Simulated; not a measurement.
# The cost of calculations on SnGeH3ClF

SnGeH3ClF has 7 atoms, and is taken here as neutral and with spin multiplicity 2. A run at the r²SCAN-D4/def2-SVP level (105 basis functions) finished in 6.0 s, on 2 threads of an Arm Neoverse V2. Every run below took under ten seconds.

Neighbour distances include: Sn–Ge 3.01 Å, Sn–Cl 2.60 Å, Ge–Cl 2.32 Å, Ge–F 1.81 Å. Single points, computed with an electronic-structure code. Settings: unrestricted. Each run used 2 threads of an Arm Neoverse V2.
- r²SCAN-D4 (def2-SVP, 105 functions; no search from other starts; core potential): 6.0 s; energy −2852.67437 hartree
- HF (STO-3G, 62 functions): 1.4 s; energy −8569.38059 hartree

No cost ratio is given, since the runs differ in settings.

The r²SCAN-D4/def2-SVP run was launched with `dft run input.yaml --threads 2 --pin off --max-ram 4350MiB --events-out events.jsonl --progress --plain --runs-dir runs`.

Times are wall-clock times, each measured once on a shared host, where other jobs can slow it. The program was a development build of December 2026, and later builds may differ in speed. Unless noted, its times include a search for a lower state from other starts. The results hold for the settings shown, and need not be converged.
